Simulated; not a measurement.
# How long does HSE06 take for BSi64C63?

The system is a supercell of composition BSi64C63 with a charge of +1 per cell. A run at the HSE06 level (128 atoms, 1×1×1 shifted k mesh) finished in 61 s, on one NVIDIA H100 GPU and 4 threads of an AMD EPYC 7R13 (Zen 3), building on an earlier run. Every run below took under five minutes.

Cell: 128 atoms, edges of 12.388 Å, angles of 60°, 10.50 Å³ per atom. Single points with forces, run with an electronic-structure code. Settings: spin-polarised; total moment held. Each one ran with one NVIDIA H100 GPU and 4 threads of an AMD EPYC 7R13 (Zen 3).

| Method | Basis | k mesh | Gap (eV) | Largest force (eV/Å) | Net moment (μB) | Wall time | Notes |
| --- | --- | --- | --- | --- | --- | --- | --- |
| PBE | PAW (an earlier set), 420 eV | 2×2×2 shifted | none | 0.851 | 2.00 | 26 s | started from an earlier run; also populations, field gradients and analysis of states |
| r²SCAN | PAW (an earlier set), 500 eV | 2×2×2 shifted | none | 0.726 | 2.00 | 11 s |  |
| HSE06 | PAW (an earlier set), 420 eV | 1×1×1 shifted | – | 0.737 | – | 61 s | started from an earlier run; also populations, field gradients and analysis of states |

No ratio to PBE is drawn for r²SCAN or HSE06, since the runs differ in settings. At one k point in this cell, the results of HSE06 may be off. The forces show that the atoms are well away from equilibrium.

Times are wall-clock times, each measured once on a shared host, where other jobs can slow it. Other jobs may have used the GPU too. The times of the program are those of a development build of December 2026. With spin, its times can include a search for a lower state. Results belong to these settings; their convergence is not shown here.
